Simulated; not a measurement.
# In10N9H26: results and run times by method

In10N9H26 has 45 atoms, and is taken here as neutral and with spin multiplicity 2. A run at the PBE-QIDH/def2-SVP level (516 basis functions) finished in 30 s, on one NVIDIA H100 GPU and 2 threads of an AMD EPYC 7R13 (Zen 3), building on an earlier run. Every run below took under a minute.

Neighbour distances: In–In 3.42 to 3.54 Å, In–N 2.13 to 2.28 Å, In–H 1.74 to 1.75 Å, N–H 1.02 to 1.03 Å. Single points, computed with an electronic-structure code. Settings: def2-SVP (516 functions); unrestricted; no search from other starts; density fitting; core potential. Hardware for each run: one NVIDIA H100 GPU and 2 threads of an AMD EPYC 7R13 (Zen 3).

| Method | Energy (hartree) | Dipole (D) | Wall time | Notes |
| --- | --- | --- | --- | --- |
| PBE-D4 | −2408.96861 | – | 19 s | started from an earlier run |
| HSE06-D4 | −2409.19604 | 2.33 | 24 s | scalar-relativistic; also forces |
| PBE0-D4 | −2408.99665 | – | 24 s |  |
| PBE-QIDH | −2405.98158 | – | 30 s | 49 frozen orbitals; started from an earlier run |

No ratio to PBE-D4 is drawn for HSE06-D4, PBE0-D4 or PBE-QIDH, because of different settings or a start from an earlier run.

The PBE-QIDH run was launched with `dft run in.yaml --threads 2 --pin off --events-out ev --progress --plain --max-ram 31744MiB --backend cuda --devices 0, --max-vram 18GiB`.

Times are wall-clock times, each measured once on a shared host, where other jobs can slow it. Other jobs may have used the GPU too. The program was a development build of December 2026, and later builds may differ in speed. Results belong to these settings; their convergence is not shown here.
